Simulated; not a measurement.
# Timings for Ga15BN16: PBE, HSE06 and more

The system is a supercell of composition Ga15BN16 with a charge of +1 per cell. A run at the HSE06 level (32 atoms, 1×1×1 shifted k mesh) took 77 s, on 8 threads of an AMD EPYC 7R43 (Zen 3), building on an earlier run. Every run below took under five minutes.

Cell: 32 atoms, edges of 6.437, 6.437 and 10.487 Å, angles of 90°, 90° and 120°, 11.76 Å³ per atom. Single points with forces, run with an electronic-structure code. Settings: a 1×1×1 shifted k mesh; spin-polarised; total moment held. Each one ran with 8 threads of an AMD EPYC 7R43 (Zen 3).
- PBE (plane waves to 550 eV with PAW (an earlier set)): 7.6 s; gap 0.14 eV, largest force 0.011 eV/Å, net moment 1.00 μB
- r²SCAN (plane waves to 500 eV with PAW (an earlier set)): 11 s; gap 0.20 eV, largest force 0.265 eV/Å, net moment 1.00 μB
- HSE06 (plane waves to 420 eV with PAW (an earlier set); started from an earlier run; also populations, field gradients and analysis of states): 77 s; gap 0.74 eV, largest force 0.199 eV/Å, net moment 1.00 μB

No ratio to PBE is drawn for r²SCAN or HSE06, since the runs differ in settings. At one k point in this cell, the results of HSE06 may be off.

The HSE06 run was launched with `dft run input.yaml --threads 8 --pin off --max-ram 19783MiB --backend cpu --events-out ev --progress --plain --runs-dir out`.

Each time is the wall time of a single run on a host shared with other jobs, which makes it rough. The times of the program are those of a development build of December 2026. With spin, its times can include a search for a lower state. Gaps lie between the cell's highest filled and lowest empty level on the k mesh. The 1×1×1 mesh is coarse, and a denser one would cost more. Results belong to these settings; their convergence is not shown here.
